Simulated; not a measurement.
# Si2NH6O at 11 levels of theory: results, times and hardware

Si2NH6O has 10 atoms, and is taken here as neutral and with spin multiplicity 2. A run at the CCSD(T)/def2-TZVPP level (230 basis functions) finished in 4.5 s, on one NVIDIA H100 GPU and 4 threads of an AMD EPYC 7R13 (Zen 3).

Neighbour distances include: Si–O 1.66 Å, Si–N 1.72 to 1.73 Å, Si–H 1.48 to 1.50 Å, O–H 0.96 Å. The geometry need not be a minimum. Single points, computed with an electronic-structure code. Settings: unrestricted.

| Method | Basis | Energy (hartree) | Correlation energy (hartree) | Wall time | Hardware | Notes |
| --- | --- | --- | --- | --- | --- | --- |
| LDA | def2-TZVPP (230 functions) | −709.34430 | – | 1.2 s | 4 threads, AMD EPYC 7R13 (Zen 3) |  |
| PBE-D4 | def2-TZVPP (230 functions) | −712.24262 | – | 2.3 s | 4 threads, AMD EPYC 7R13 (Zen 3) |  |
| B97M-V | def2-TZVPP (230 functions) | −712.50818 | – | 7.5 s | 4 threads, AMD EPYC 7R13 (Zen 3) |  |
| r²SCAN-D4 | def2-TZVPP (230 functions) | −712.57467 | – | 4.1 s | 4 threads, AMD EPYC 7R13 (Zen 3) |  |
| B3LYP-D4 | def2-TZVPP (230 functions) | −712.75281 | – | 3.2 s | 4 threads, AMD EPYC 7R13 (Zen 3) |  |
| PBE0-D4 | def2-TZVPP (230 functions) | −712.30553 | – | 3.3 s | 4 threads, AMD EPYC 7R13 (Zen 3) |  |
| ωB97M-V | def2-TZVPP (230 functions) | −712.59504 | – | 8.5 s | 4 threads, AMD EPYC 7R13 (Zen 3) |  |
| PBE-QIDH | def2-TZVPP (230 functions) | −712.11401 | – | 4.4 s | 4 threads, AMD EPYC 7R13 (Zen 3) | 12 frozen orbitals |
| MP2 | def2-QZVPP (434 functions) | −711.57484 | −0.73263 | 2.8 s | 1 × NVIDIA H100 + 4 threads, AMD EPYC 7R13 (Zen 3) | 12 frozen orbitals |
| RPA@PBE | def2-TZVPP (230 functions) | −711.91628 | −1.15910 | 5.0 s | 4 threads, AMD EPYC 7R13 (Zen 3) | 12 frozen orbitals |
| CCSD(T) | def2-TZVPP (230 functions) | −711.56257 | −0.74604 | 4.5 s | 1 × NVIDIA H100 + 4 threads, AMD EPYC 7R13 (Zen 3) | 12 frozen orbitals |

No ratio to PBE-D4/def2-TZVPP is drawn for the higher levels, because of different hardware or settings or searches for a lower state.

The CCSD(T)/def2-TZVPP run was launched with `dft run in.yaml --threads 4 --pin off --events-out ev --progress --plain --max-ram 63488MiB --backend cuda --devices 0, --max-vram 37GiB`.

Each time is the wall time of a single run on a host shared with other jobs, which makes it rough. Other jobs may have used the GPU too. The times of the program are those of a development build of December 2026. Unless noted, its times include a search for a lower state from other starts. The results hold for the settings shown, and need not be converged.
